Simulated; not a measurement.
# TiSn3O8 at 2 levels of theory: results, times and hardware

The system is a crystal of composition TiSn3O8. A run at the r²SCAN level (12 atoms, 8×8×4 k mesh) took 1.7 min, on 4 threads of an Intel Xeon at 2.7 GHz. Every run below took under five minutes.

Cell: 12 atoms, space group P-4m2, edges of 3.971, 3.971 and 10.361 Å, angles of 90°, 13.61 Å³ per atom. Single points with forces, stress, bands on a path, DOS, populations and fields on a grid, run with an electronic-structure code. Settings: an 8×8×4 k mesh; no spin polarisation. Hardware for each run: 4 threads of an Intel Xeon at 2.7 GHz.

| Method | Basis | Gap (eV) | Pressure (GPa) | Largest force (eV/Å) | Wall time |
| --- | --- | --- | --- | --- | --- |
| PBE | PAW, 420 eV | 1.79 | 0.0 | 0.005 | 1.7 min |
| r²SCAN | PAW, 500 eV | 2.32 | −6.2 | 0.198 | 1.7 min |

No ratio is drawn from the two times, since the runs differ in settings.

The r²SCAN run was launched with `dft run input.yaml --threads 4 --pin off --max-ram 8192MiB --backend cpu --events-out ev --progress --plain --runs-dir out`.

Each time is the wall time of a single run on a shared host, where other jobs can slow it. The times of the program are those of a development build of December 2026. Gaps are read on the k mesh, which can miss the band edges. Results belong to these settings; their convergence is not shown here.
